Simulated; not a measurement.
# How long does HSE06 take for Li31NiF32?

The system is a supercell of composition Li31NiF32 with a charge of −1 per cell. A run at the HSE06 level (64 atoms, 1×1×1 shifted k mesh) finished in 1.7 min, on 7 threads of an Arm Neoverse V2. Every run below took under five minutes.

Cell: 64 atoms, edges of 8.015 Å, angles of 90°, 8.05 Å³ per atom. Single point with forces, populations and analysis of states, computed with an electronic-structure code. Settings: plane waves to 420 eV with PAW; a 1×1×1 shifted k mesh; no spin polarisation; symmetry off. HSE06 took 1.7 min on 7 threads of an Arm Neoverse V2. Result: gap 4.75 eV, largest force 0.143 eV/Å.

Starting cell: 64 atoms, edges of 8.015 Å, angles of 90°, 8.05 Å³ per atom. Its atoms' positions may differ from those above. Relaxation of the atoms, run with an electronic-structure code. Further output: populations. Settings: plane waves to 420 eV with PAW; a 1×1×1 shifted k mesh; no spin polarisation; symmetry off. PBEsol took 81 s on 7 threads of an Arm Neoverse V2. Result: gap 2.71 eV.

The HSE06 run was launched with `dft run in.yaml --threads 7 --pin off --max-ram 13300MiB --runs-dir r --events-out ev --progress --plain`.

Each time is the wall time of a single run on a shared host, where other jobs can slow it. The times of the program are those of a development build of December 2026. Gaps lie between the cell's highest filled and lowest empty level on the k mesh. The 1×1×1 mesh is coarse, and a denser one would cost more. Results belong to these settings; their convergence is not shown here.
